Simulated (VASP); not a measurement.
# W16C: results and run times by method

The system is a supercell of composition W16C. A run at the r²SCAN level (17 atoms, 3×3×3 k mesh) took 25 min in VASP, with 1 MPI rank on an Intel Xeon (Emerald Rapids).

Cell: 17 atoms, edges of 6.368 Å, angles of 90°, 15.19 Å³ per atom. Single points with forces and stress, computed with VASP 6.6.1. Settings: a 3×3×3 k mesh; no spin polarisation.

| Method | Basis | Gap (eV) | Pressure (GPa) | Largest force (eV/Å) | Wall time | Hardware |
| --- | --- | --- | --- | --- | --- | --- |
| PBE | PAW (C, W_sv), 520 eV | none | 10.5 | 0.012 | 7.6 min | 1 MPI rank, AMD EPYC (Zen 5) |
| PBEsol | PAW (C, W_sv), 520 eV | none | 1.7 | 0.100 | 8.3 min | 1 MPI rank, AMD EPYC (Zen 5) |
| r²SCAN | PAW (C, W_sv), 580 eV | none | 6.6 | 0.096 | 25 min | 1 MPI rank, Intel Xeon (Emerald Rapids) |

No ratio to PBE is drawn for r²SCAN, since the runs differ in hardware and settings. The time of r²SCAN includes a first step with PBE, which took 9.4 min.

Each step of the r²SCAN run was launched with `mpirun -np 1 vasp_std > vasp.out`.

Each time is the wall time of a single run on a host shared with other jobs, which makes it rough. The results hold for the settings shown, and need not be converged.
